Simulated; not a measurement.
# The cost of calculations on Nb3Te

The system is a crystal of composition Nb3Te. A relaxation of cell and atoms at the r²SCAN level (4 atoms, 4×4×4 k mesh) finished in 15 s, on 1 thread of a virtual AMD Turin (Zen 5). Every run below took under a minute.

Starting cell: 4 atoms, space group Fm-3m, edges of 4.821 Å, angles of 60°, 19.81 Å³ per atom. Relaxations of cell and atoms, computed with an electronic-structure code. Settings: a 4×4×4 k mesh; no spin polarisation.

| Method | Basis | Relaxed volume (Å³/atom) | Gap (eV) | Wall time | Hardware |
| --- | --- | --- | --- | --- | --- |
| PBE | PAW, 420 eV | 18.53 | none | 8.7 s | 1 thread, Intel Xeon Platinum 8259CL (Cascade Lake) |
| r²SCAN | PAW, 500 eV | 18.32 | none | 15 s | 1 thread, virtual AMD Turin (Zen 5) |

No ratio is drawn from the two times, since the runs differ in hardware and settings.

The r²SCAN run was launched with `dft run input.yaml --threads 1 --pin off --max-ram 3072MiB --backend cpu --events-out ev --progress --plain --runs-dir out`.

Times are wall-clock times, each measured once on a host shared with other jobs, which makes it rough. The program was a development build of December 2026, and later builds may differ in speed. The results hold for the settings shown, and need not be converged.
